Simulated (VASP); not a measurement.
# How long does r²SCAN take for NiCN2?

The system is a crystal of composition NiCN2. A run at the r²SCAN level (8 atoms, 6×6×2 k mesh) took 20 min in VASP, with 1 MPI rank on an Intel Xeon Platinum 8375C (Ice Lake).

Cell: 8 atoms, space group P6_3/mmc, edges of 3.153, 3.153 and 9.272 Å, angles of 90°, 90° and 120°, 9.98 Å³ per atom. Single points with forces, stress and populations, run with VASP 6.6.1. Settings: a 6×6×2 k mesh; spin-polarised.
- PBE (plane waves to 600 eV with PAW (C, N, Ni)): 2.0 min with 1 MPI rank on an AMD EPYC 7R13 (Zen 3); gap 0.18 eV, pressure −0.3 GPa, largest force 0.455 eV/Å, net moment 2.86 μB
- r²SCAN (plane waves to 660 eV with PAW (C, N, Ni); symmetry off): 20 min with 1 MPI rank on an Intel Xeon Platinum 8375C (Ice Lake); gap 1.71 eV, pressure −3.1 GPa, largest force 0.275 eV/Å, net moment 0.00 μB

No cost ratio is given, since the runs differ in hardware and settings. The time of r²SCAN includes a first step with PBE, which took 6.2 min. A busy host probably lengthened the run of PBE.

Each step of the r²SCAN run was launched with `mpirun -np 1 vasp_std > vasp.out`.

Each time is the wall time of a single run on a shared host, where other jobs can slow it. Gaps are read on the k mesh, which can miss the band edges. The results hold for the settings shown, and need not be converged.
